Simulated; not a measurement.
# The cost of calculations on Ca2Se2

Ca2Se2 has 4 atoms, and is taken here as neutral and with spin multiplicity 3, which need not be its ground state. A run at the MP2/def2-TZVP level (168 basis functions) took 27 s, on 4 threads of an Arm Neoverse V1, building on an earlier run. Every run below took under a minute.

Neighbour distances: Ca–Se 2.71 Å, Ca–Ca 3.56 Å. Single points, computed with an electronic-structure code. Settings: unrestricted; no search from other starts. Hardware for each run: 4 threads of an Arm Neoverse V1.

| Method | Basis | Energy (hartree) | Correlation energy (hartree) | Wall time | Notes |
| --- | --- | --- | --- | --- | --- |
| BLYP-D4 | def2-TZVP (168 functions) | −6158.51637 | – | 6.0 s | started from an earlier run |
| PBE-D4 | def2-TZVP (168 functions) | −6157.26421 | – | 5.5 s | started from an earlier run |
| B97M-V | def2-TZVP (168 functions) | −6157.19708 | – | 23 s | started from an earlier run |
| r²SCAN-D4 | def2-TZVP (168 functions) | −6158.32909 | – | 15 s | started from an earlier run |
| HF | 6-31G (108 functions) | −6152.55553 | – | 11 s |  |
| B3LYP-D4 | 6-31G (108 functions) | −6157.73305 | – | 8.5 s |  |
| PBE0-D4 | def2-TZVP (168 functions) | −6157.49981 | – | 9.0 s | started from an earlier run |
| MP2 | def2-TZVP (168 functions) | −6154.26771 | −0.92352 | 27 s | 28 frozen orbitals; started from an earlier run |

On like hardware and at like settings, B3LYP-D4/6-31G took about 0.81 times as long as HF/6-31G. A ratio under one can come from fewer iterations or a quieter host. No ratio to HF/6-31G is drawn for PBE0-D4/def2-TZVP or MP2/def2-TZVP, since the runs differ in settings.

The MP2/def2-TZVP run was launched with `dft run in.yaml --threads 4 --pin off --events-out ev --progress --plain --max-ram 4787MiB`.

Each time is the wall time of a single run on a shared host, where other jobs can slow it. The program was a development build of December 2026, and later builds may differ in speed. Results belong to these settings; their convergence is not shown here.
